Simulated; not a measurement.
# CrGa4 at 2 levels of theory: results, times and hardware

The system is a crystal of composition CrGa4. A relaxation of cell and atoms at the r²SCAN level (5 atoms, 10×10×10 k mesh) finished in 91 s, on 1 thread of an Arm Neoverse V1. Every run below took under five minutes.

Starting cell: 5 atoms, space group Im-3m, edges of 4.903 Å, angles of 109.5°, 18.14 Å³ per atom. Relaxations of cell and atoms, computed with an electronic-structure code. Settings: a 10×10×10 k mesh; no spin polarisation. Each one ran with 1 thread of an Arm Neoverse V1.
- PBE-D3(BJ) (plane waves to 420 eV with PAW): 41 s; relaxed volume 17.59 Å³/atom, no gap
- r²SCAN (plane waves to 500 eV with PAW): 91 s; relaxed volume 17.56 Å³/atom, no gap

No cost ratio is given, since the runs differ in settings.

The r²SCAN run was launched with `dft run input.yaml --threads 1 --pin off --max-ram 2560MiB --backend cpu --events-out ev --progress --plain --runs-dir out`.

Times are wall-clock times, each measured once on a shared host, where other jobs can slow it. The program was a development build of December 2026, and later builds may differ in speed. Results belong to these settings; their convergence is not shown here.
